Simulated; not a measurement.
# AlBNH3Cl2 at 11 levels of theory: results, times and hardware

AlBNH3Cl2 (SMILES N[BH][Al]([Cl])[Cl]) has 8 atoms, and is taken here as neutral and with spin multiplicity 1. A run at the CCSD(T)/def2-TZVPP level (230 basis functions) finished in 2.2 min, on 2 threads of an Arm Neoverse V2. Every run below took under five minutes.

Neighbour distances include: Al–Cl 2.10 to 2.11 Å, Al–B 2.12 Å, B–N 1.38 Å, N–H 1.01 Å. Single points, computed with an electronic-structure code. Hardware for each run: 2 threads of an Arm Neoverse V2.

| Method | Basis | Energy (hartree) | Correlation energy (hartree) | HOMO–LUMO gap (eV) | Dipole (D) | Wall time | Notes |
| --- | --- | --- | --- | --- | --- | --- | --- |
| LDA | def2-TZVPP (230 functions) | −1239.71462 | – | 3.77 | – | 1.8 s |  |
| revPBE-D4 | def2-TZVPP (230 functions) | −1244.25106 | – | 3.94 | – | 3.1 s |  |
| B97M-V | def2-TZVPP (230 functions) | −1244.18871 | – | 4.28 | – | 13 s |  |
| r²SCAN-D4 | def2-TZVPP (230 functions) | −1244.35080 | – | 4.31 | 3.62 | 7.5 s | also forces |
| BHLYP-D4 | def2-TZVPP (230 functions) | −1244.45482 | – | 7.88 | – | 4.9 s |  |
| HSE06-D4 | def2-TZVPP (230 functions) | −1243.94671 | – | 5.11 | – | 5.5 s |  |
| PBE0-D4 | def2-TZVPP (230 functions) | −1243.97309 | – | 5.88 | – | 4.8 s |  |
| B2PLYP | def2-TZVPP (230 functions) | −1244.04073 | – | – | – | 7.5 s | 17 frozen orbitals |
| MP2 | def2-QZVPP (414 functions) | −1242.91138 | −0.82319 | – | – | 24 s | 17 frozen orbitals |
| RPA@PBE | def2-TZVPP (230 functions) | −1243.25743 | −1.25964 | – | – | 7.0 s | 17 frozen orbitals |
| CCSD(T) | def2-TZVPP (230 functions) | −1242.89536 | −0.84311 | – | – | 2.2 min | 17 frozen orbitals |

With matching settings and hardware, B2PLYP/def2-TZVPP took about 4.2 times as long as LDA/def2-TZVPP, RPA@PBE/def2-TZVPP about 3.9 times and CCSD(T)/def2-TZVPP about 74 times. No ratio to LDA/def2-TZVPP is drawn for r²SCAN-D4/def2-TZVPP or MP2/def2-QZVPP, since the runs differ in settings.

The CCSD(T)/def2-TZVPP run was launched with `dft run in.yaml --threads 2 --pin off --events-out ev --progress --plain --max-ram 4352MiB`.

Times are wall-clock times, each measured once on a host shared with other jobs, which makes it rough. The times of the program are those of a development build of December 2026. Unless noted, its times include a search for a lower state from other starts. The results hold for the settings shown, and need not be converged.
